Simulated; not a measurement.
Timings for C2H7AlClN: PBE, CCSD(T) and more

C2H7AlClN has 12 atoms, and is taken here as neutral and with spin multiplicity 1. A run at the CCSD(T)/def2-TZVPP level (275 basis functions) took 38 s, on 8 threads of an AMD EPYC 9R45 (Zen 5).

Neighbour distances include: Al–Cl 2.09 Å, Al–N 1.67 Å, C–C 1.51 Å, N–H 1.01 Å. No bond of normal length joins AlNHCl and C2H6, which come within 2.18 Å. The geometry need not be a minimum. Single points, run with an electronic-structure code. Each one ran with 8 threads of an AMD EPYC 9R45 (Zen 5).

Method     Basis                       Energy (hartree)  Correlation energy (hartree)  HOMO–LUMO gap (eV)  Wall time  Notes
BLYP-D4    def2-TZVPP (275 functions)  −837.86415        –                             –                   0.70 s
PBE-D4     def2-TZVPP (275 functions)  −837.40997        –                             –                   0.70 s
B97M-V     def2-TZVPP (275 functions)  −837.72195        –                             –                   2.0 s
r²SCAN-D4  def2-TZVPP (275 functions)  −837.77184        –                             –                   1.1 s
HF         STO-3G (40 functions)       −826.17794        –                             –                   0.10 s
B3LYP-D4   def2-TZVPP (275 functions)  −837.96601        –                             –                   1.0 s
PBE0-D4    def2-TZVPP (275 functions)  −837.48019        –                             4.79                0.95 s
ωB97M-V    def2-TZVPP (275 functions)  −837.79404        –                             –                   2.4 s
PBE-QIDH   def2-TZVPP (275 functions)  −837.28388        –                             –                   1.9 s      13 frozen orbitals
MP2        def2-QZVPP (521 functions)  −836.70385        −0.91749                      –                   7.0 s      13 frozen orbitals
RPA@PBE    def2-TZVPP (275 functions)  −837.11965        −1.41936                      –                   2.0 s      13 frozen orbitals
CCSD(T)    def2-TZVPP (275 functions)  −836.69922        −0.93962                      –                   38 s       13 frozen orbitals

With matching settings and hardware, PBE-QIDH/def2-TZVPP took about as long as B97M-V/def2-TZVPP, RPA@PBE/def2-TZVPP about as long and CCSD(T)/def2-TZVPP about 19 times as long. No ratio to B97M-V/def2-TZVPP is drawn for PBE0-D4/def2-TZVPP or MP2/def2-QZVPP, because of different settings or a very short run.

The CCSD(T)/def2-TZVPP run was launched with:
    dft run in.yaml --threads 8 --pin off --events-out ev --progress --plain --max-ram 19148MiB

Times are wall-clock times, each measured once on a shared host, where other jobs can slow it. The times of the program are those of a development build of December 2026. Unless noted, its times include a search for a lower state from other starts. Results belong to these settings; their convergence is not shown here.
